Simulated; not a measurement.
Timings for AsH5S: PBE, CCSD(T) and more

AsH5S (SMILES S.[AsH3]) has 7 atoms, and is taken here as neutral and with spin multiplicity 1. A run at the CCSD(T)/def2-TZVPPD level (190 basis functions) needed 46 s, on 2 threads of an Arm Neoverse V2. Every run below took under a minute.

Neighbour distances: As–H 1.52 Å, S–H 1.34 Å. No bond of normal length joins H2S and AsH3, which come within 3.47 Å. Single points, run with an electronic-structure code. Each one ran with 2 threads of an Arm Neoverse V2.

Method     Basis                        Energy (hartree)  Correlation energy (hartree)  HOMO–LUMO gap (eV)  Wall time  Notes
PBE-D4     def2-TZVPPD (190 functions)  −2636.55166       –                             –                   1.6 s
revPBE-D4  def2-TZVPPD (190 functions)  −2636.83026       –                             –                   1.6 s
B97M-V     def2-TZVPPD (190 functions)  −2636.55590       –                             –                   8.0 s
r²SCAN-D4  def2-TZVPPD (190 functions)  −2637.02795       –                             –                   3.5 s
HF         STO-3G (32 functions)        −2605.31959       –                             –                   0.10 s
B3LYP-D4   def2-TZVPPD (190 functions)  −2637.14497       –                             –                   2.7 s
PBE0-D4    def2-TZVPPD (190 functions)  −2636.65360       –                             7.31                2.4 s
ωB97M-V    def2-TZVPPD (190 functions)  −2636.89884       –                             –                   7.5 s
B2PLYP     def2-TZVPPD (190 functions)  −2636.56219       –                             –                   4.0 s      14 frozen orbitals
MP2        def2-QZVPPD (339 functions)  −2635.47724       −0.78163                      –                   12 s       14 frozen orbitals
CCSD(T)    def2-TZVPPD (190 functions)  −2635.18366       −0.54426                      –                   46 s       14 frozen orbitals

On like hardware and at like settings, ωB97M-V/def2-TZVPPD took about 4.7 times as long as PBE-D4/def2-TZVPPD, B2PLYP/def2-TZVPPD about 2.5 times and CCSD(T)/def2-TZVPPD about 29 times. No ratio to PBE-D4/def2-TZVPPD is drawn for MP2/def2-QZVPPD, since the runs differ in settings.

The CCSD(T)/def2-TZVPPD run was launched with:
    dft run in.yaml --threads 2 --pin off --events-out ev --progress --plain --max-ram 5222MiB

Each time is the wall time of a single run on a host shared with other jobs, which makes it rough. The times of the program are those of a development build of December 2026. Unless noted, its times include a search for a lower state from other starts. The results hold for the settings shown, and need not be converged.
